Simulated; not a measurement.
# What r²SCAN and CCSD(T) cost for GePNH6F

GePNH6F (SMILES [NH3+][Ge-]([F])[PH3+]) has 10 atoms, and is taken here with a charge of +1 and with spin multiplicity 1. A run at the CCSD(T)/def2-SVP level (108 basis functions) needed 5.7 s, on 2 threads of an Intel Xeon 6975P-C (Granite Rapids). Every run below took under ten seconds.

Neighbour distances include: Ge–P 2.65 Å, Ge–F 1.76 Å, Ge–N 2.17 Å, P–H 1.42 Å. Single points, run with an electronic-structure code. Hardware for each run: 2 threads of an Intel Xeon 6975P-C (Granite Rapids).

| Method | Basis | Energy (hartree) | Correlation energy (hartree) | HOMO–LUMO gap (eV) | Wall time | Notes |
| --- | --- | --- | --- | --- | --- | --- |
| PBE0 | def2-TZVPD (228 functions) | −2575.90424 | – | 6.35 | 4.8 s | also forces |
| MP2 | def2-TZVPP (236 functions) | −2574.27383 | −0.86775 | – | 3.6 s | 16 frozen orbitals |
| CCSD(T) | def2-SVP (108 functions) | −2573.58674 | −0.76382 | – | 5.7 s | 16 frozen orbitals |

No ratio to PBE0/def2-TZVPD is drawn for MP2/def2-TZVPP or CCSD(T)/def2-SVP, since the runs differ in settings.

Another geometry was used too. Neighbour distances include: Ge–P 2.71 Å, Ge–F 1.78 Å, Ge–N 2.25 Å, P–H 1.38 Å. Single point, run with an electronic-structure code. Settings: def2-SVP (108 functions); no search from other starts. r²SCAN-D4 took 0.96 s on 2 threads of an Intel Xeon 6975P-C (Granite Rapids). Result: energy −2575.77363 hartree, HOMO–LUMO gap 5.03 eV.

The CCSD(T)/def2-SVP run was launched with `dft run input.yaml --threads 2 --pin off --max-ram 4350MiB --events-out events.jsonl --progress --plain --runs-dir runs`.

Each time is the wall time of a single run on a shared host, where other jobs can slow it. The program was a development build of December 2026, and later builds may differ in speed. Unless noted, its times include a search for a lower state from other starts. Results belong to these settings; their convergence is not shown here.
